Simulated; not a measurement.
# What PBE and HSE06 cost for In3GaN4

The system is a crystal of composition In3GaN4. A run at the HSE06 level (8 atoms, 4×4×4 k mesh) needed 2.5 min, on 4 threads of an Arm Neoverse V2. Every run below took under five minutes.

Cell: 8 atoms, space group Pm, edges of 5.590, 3.447 and 6.003 Å, angles of 90°, 90.1° and 90°, 14.46 Å³ per atom. Single points with forces, stress and bands on a path, computed with an electronic-structure code. Settings: no spin polarisation. Hardware for each run: 4 threads of an Arm Neoverse V2.
- PBE (plane waves to 420 eV with PAW; 6×8×4 mesh): 17 s; gap 0.05 eV, pressure 4.4 GPa, largest force 0.083 eV/Å
- r²SCAN (plane waves to 500 eV with PAW; 6×8×4 mesh): 25 s; gap 0.34 eV, pressure 0.0 GPa, largest force 0.002 eV/Å
- HSE06 (plane waves to 420 eV with PAW; 4×4×4 mesh): 2.5 min; gap 1.04 eV, pressure −1.1 GPa, largest force 0.152 eV/Å

No ratio to PBE is drawn for r²SCAN or HSE06, since the runs differ in settings.

Starting cell: 8 atoms, space group Pm, edges of 5.298, 3.286 and 5.690 Å, angles of 90°, 12.39 Å³ per atom. Relaxation of cell and atoms, run with an electronic-structure code. Settings: plane waves to 500 eV with PAW; a 4×6×4 k mesh; no spin polarisation. r²SCAN took 93 s on 2 threads of a virtual AMD Turin (Zen 5). Result: relaxed volume 14.45 Å³/atom, gap 0.34 eV.

The HSE06 run was launched with `dft run input.yaml --threads 4 --pin off --max-ram 6451MiB --backend cpu --events-out ev --progress --plain --runs-dir out`.

Each time is the wall time of a single run on a shared host, where other jobs can slow it. The program was a development build of December 2026, and later builds may differ in speed. Gaps are read on the k mesh, which can miss the band edges. Results belong to these settings; their convergence is not shown here.
